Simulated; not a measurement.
# The cost of calculations on C3H4N

C3H4N has 8 atoms, and is taken here with a charge of −1 and with spin multiplicity 1. A run at the CCSD(T)/def2-TZVPPD level (216 basis functions) finished in 93 s, on 2 threads of an Arm Neoverse V2. Every run below took under five minutes.

Neighbour distances: C–N 1.28 to 1.30 Å, C–C 1.34 Å, C–H 1.09 to 1.10 Å. Single points, run with an electronic-structure code. Settings: def2-TZVPPD (216 functions). Each one ran with 2 threads of an Arm Neoverse V2.

| Method | Energy (hartree) | Correlation energy (hartree) | HOMO–LUMO gap (eV) | Wall time | Notes |
| --- | --- | --- | --- | --- | --- |
| PBE-D4 | −171.25860 | – | – | 2.0 s |  |
| r²SCAN-D4 | −171.36413 | – | – | 4.2 s |  |
| B3LYP-D4 | −171.48363 | – | – | 3.2 s |  |
| PBE0-D4 | −171.25764 | – | 3.88 | 2.7 s |  |
| ωB97M-V | −171.38584 | – | – | 10 s |  |
| CCSD(T) | −171.09152 | −0.76715 | – | 93 s | 4 frozen orbitals |

At the same numerical settings on the same kind of machine, r²SCAN-D4 took about 2.1 times as long as PBE-D4, ωB97M-V about 5.0 times and CCSD(T) about 47 times. The highest filled level lies above zero in at least one run, where the extra charge is then held only by the finite basis.

The CCSD(T) run was launched with `dft run in.yaml --threads 2 --pin off --events-out ev --progress --plain --max-ram 4352MiB`.

Each time is the wall time of a single run on a shared host, where other jobs can slow it. The program was a development build of December 2026, and later builds may differ in speed. Unless noted, its times include a search for a lower state from other starts. The results hold for the settings shown, and need not be converged.
